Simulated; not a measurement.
# Timings for CH7InN2O: HF and r²SCAN

CH7InN2O has 12 atoms, and is taken here as neutral and with spin multiplicity 1. A run at the r²SCAN-D4/def2-SVP level (117 basis functions) needed 2.7 s, on 2 threads of an AMD EPYC 7R43 (Zen 3). Every run below took under ten seconds.

Neighbour distances include: In–O 2.52 Å, In–N 2.05 to 2.13 Å, In–C 2.70 Å, C–O 1.45 Å. Single points, run with an electronic-structure code. Hardware for each run: 2 threads of an AMD EPYC 7R43 (Zen 3).

| Method | Basis | Energy (hartree) | HOMO–LUMO gap (eV) | Wall time | Notes |
| --- | --- | --- | --- | --- | --- |
| r²SCAN-D4 | def2-SVP (117 functions) | −416.93322 | 4.64 | 2.7 s | no search from other starts; core potential |
| HF | STO-3G (54 functions) | −5905.69800 | – | 0.93 s |  |

No ratio is drawn from the two times, since the runs differ in settings.

The r²SCAN-D4/def2-SVP run was launched with `dft run input.yaml --threads 2 --pin off --max-ram 5220MiB --events-out events.jsonl --progress --plain --runs-dir runs`.

Each time is the wall time of a single run on a host shared with other jobs, which makes it rough. The times of the program are those of a development build of December 2026. Unless noted, its times include a search for a lower state from other starts. The results hold for the settings shown, and need not be converged.
